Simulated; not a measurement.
# Be14ZnTe14Se: results and run times by method

The system is an interface cell of composition Be14ZnTe14Se. A run at the HSE06 level (30 atoms, 4×4×1 k mesh) took 20 s, on one NVIDIA GB200 GPU and 8 threads of an Arm Neoverse V2. Every run below took under a minute.

Cell: 30 atoms, edges of 3.983, 3.983 and 48.494 Å, angles of 90°, 90° and 120°. Single points with forces, populations and analysis of states, computed with an electronic-structure code. Settings: a 4×4×1 k mesh; no spin polarisation. Each one ran with one NVIDIA GB200 GPU and 8 threads of an Arm Neoverse V2.
- r²SCAN (plane waves to 500 eV with PAW): 2.6 s; gap 1.81 eV, largest force 0.033 eV/Å
- HSE06 (plane waves to 420 eV with PAW): 20 s; gap 2.16 eV, largest force 0.161 eV/Å

No cost ratio is given, since the runs differ in settings.

The HSE06 run was launched with `dft run in.yaml --threads 8 --pin off --max-ram 118750MiB --runs-dir r --events-out ev --progress --plain --backend cuda --devices 0, --max-vram 170GiB`.

Times are wall-clock times, each measured once on a host shared with other jobs, which makes it rough. Other jobs may have used the GPU too. The times of the program are those of a development build of December 2026. Gaps lie between the cell's highest filled and lowest empty level on the k mesh. Results belong to these settings; their convergence is not shown here.
